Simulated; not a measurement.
What SVWN5 and CCSD(T) cost for ZnHSBr

ZnHSBr (SMILES [SH][Zn][Br]) has 4 atoms, and is taken here as neutral and with spin multiplicity 1. A run at the CCSD(T)/def2-SVPD level (110 basis functions) took 68 s, on 1 thread of an Arm Neoverse V2. Every run below took under five minutes.

Neighbour distances: Zn–Br 2.23 Å, Zn–S 2.16 Å, S–H 1.35 Å. Single points, computed with an electronic-structure code. Each run used 1 thread of an Arm Neoverse V2.

Method   Basis                      Energy (hartree)  Correlation energy (hartree)  HOMO–LUMO gap (eV)  Wall time  Notes
SVWN5    def2-SVPD (110 functions)  −4743.95110       –                             4.10                6.0 s
HF       def2-SVPD (110 functions)  −4747.76829       –                             11.49               4.2 s
B3LYP    6-31G* (92 functions)      −4751.87754       –                             5.75                9.9 s
MP2      def2-SVPD (110 functions)  −4748.52066       −0.75236                      –                   5.4 s      19 frozen orbitals
CCSD(T)  def2-SVPD (110 functions)  −4748.53171       −0.76342                      –                   68 s       19 frozen orbitals

At the same numerical settings on the same kind of machine, MP2/def2-SVPD took about 0.90 times as long as SVWN5/def2-SVPD. A ratio under one can come from fewer iterations or a quieter host. No ratio to SVWN5/def2-SVPD is drawn for B3LYP/6-31G* or CCSD(T)/def2-SVPD, since the runs differ in settings. MP2/def2-SVPD gives 99 % of the correlation energy of CCSD(T)/def2-SVPD.

The CCSD(T)/def2-SVPD run was launched with:
    dft run molecule.yaml --threads 1 --pin off --max-ram 2610MiB --events-out events.jsonl --progress --plain --runs-dir runs

Times are wall-clock times, each measured once on a host shared with other jobs, which makes it rough. The program was a development build of December 2026, and later builds may differ in speed. Unless noted, its times include a search for a lower state from other starts. The results hold for the settings shown, and need not be converged.
